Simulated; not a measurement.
How long does CCSD(T) take for C4H7NO?

C4H7NO (SMILES CN=C1COC1) has 13 atoms, and is taken here as neutral and with spin multiplicity 1. A run at the CCSD(T)/def2-TZVPP level (284 basis functions) took 4.4 min, on 4 threads of an Arm Neoverse V2.

Neighbour distances: C–O 1.43 to 1.44 Å, C–N 1.25 to 1.44 Å, C–C 1.50 to 1.52 Å, C–H 1.09 to 1.10 Å. Single points, run with an electronic-structure code. Hardware for each run: 4 threads of an Arm Neoverse V2.

Method     Basis                       Energy (hartree)  Correlation energy (hartree)  HOMO–LUMO gap (eV)  Dipole (D)  Wall time  Notes
LDA        def2-TZVPP (284 functions)  −284.22268        –                             4.52                –           1.2 s
revPBE-D4  def2-TZVPP (284 functions)  −286.60654        –                             4.64                –           2.1 s
B97M-V     def2-TZVPP (284 functions)  −286.62964        –                             5.39                –           8.5 s
r²SCAN-D4  def2-TZVPP (284 functions)  −286.49533        –                             5.13                1.44        4.4 s      also forces
HSE06-D4   def2-TZVPP (284 functions)  −286.31700        –                             6.36                –           2.9 s
LC-ωPBE    def2-TZVPP (284 functions)  −286.47511        –                             12.28               –           2.4 s
PBE0-D4    def2-TZVPP (284 functions)  −286.33280        –                             7.15                –           2.6 s
PBE-QIDH   def2-TZVPP (284 functions)  −286.27872        –                             –                   –           6.0 s      6 frozen orbitals
MP2        def2-QZVPP (552 functions)  −286.07854        −1.16469                      –                   –           27 s       6 frozen orbitals
RPA@PBE    def2-TZVPP (284 functions)  −286.58541        −1.74878                      –                   –           6.0 s      6 frozen orbitals
CCSD(T)    def2-TZVPP (284 functions)  −286.07743        −1.17650                      –                   –           4.4 min    6 frozen orbitals

At the same numerical settings on the same kind of machine, PBE-QIDH/def2-TZVPP took about 4.8 times as long as LDA/def2-TZVPP, RPA@PBE/def2-TZVPP about 4.8 times and CCSD(T)/def2-TZVPP about 210 times. No ratio to LDA/def2-TZVPP is drawn for r²SCAN-D4/def2-TZVPP or MP2/def2-QZVPP, since the runs differ in settings.

The CCSD(T)/def2-TZVPP run was launched with:
    dft run in.yaml --threads 4 --pin off --events-out ev --progress --plain --max-ram 10444MiB

Times are wall-clock times, each measured once on a shared host, where other jobs can slow it. The times of the program are those of a development build of December 2026. Unless noted, its times include a search for a lower state from other starts. Results belong to these settings; their convergence is not shown here.
